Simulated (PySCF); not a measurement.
# C7H14Ge at 2 levels of theory: results, times and hardware

C7H14Ge (SMILES CC(C)C1=C[CH2][GeH2][CH2]1) has 22 atoms, and is taken here as neutral and with spin multiplicity 1. An NMR calculation at the PBE0/pcSseg-1 level (230 basis functions) finished in 87 s in PySCF, on 1 thread of an Arm Neoverse N1. Every run below took under five minutes.

Neighbour distances: Ge–C 1.97 Å, C–C 1.35 to 1.53 Å, Ge–H 1.54 Å, C–H 1.10 Å. NMR calculations, computed with PySCF 2.14.0 (with in-house routines). Settings: pcSseg-1 (230 functions); density fitting. Each run used 1 thread of an Arm Neoverse N1.
- CAM-B3LYP: 1.9 min; mean C shielding 121.6 ppm, mean H shielding 29.24 ppm, HOMO–LUMO gap 9.77 eV
- PBE0 (continuum solvent, methanol): 87 s; mean C shielding 124.4 ppm, mean H shielding 29.08 ppm, HOMO–LUMO gap 7.30 eV

No ratio is drawn from the two times, since the runs differ in settings.

Times are wall-clock times, each measured once on a host shared with other jobs, which makes it rough. Results belong to these settings; their convergence is not shown here.
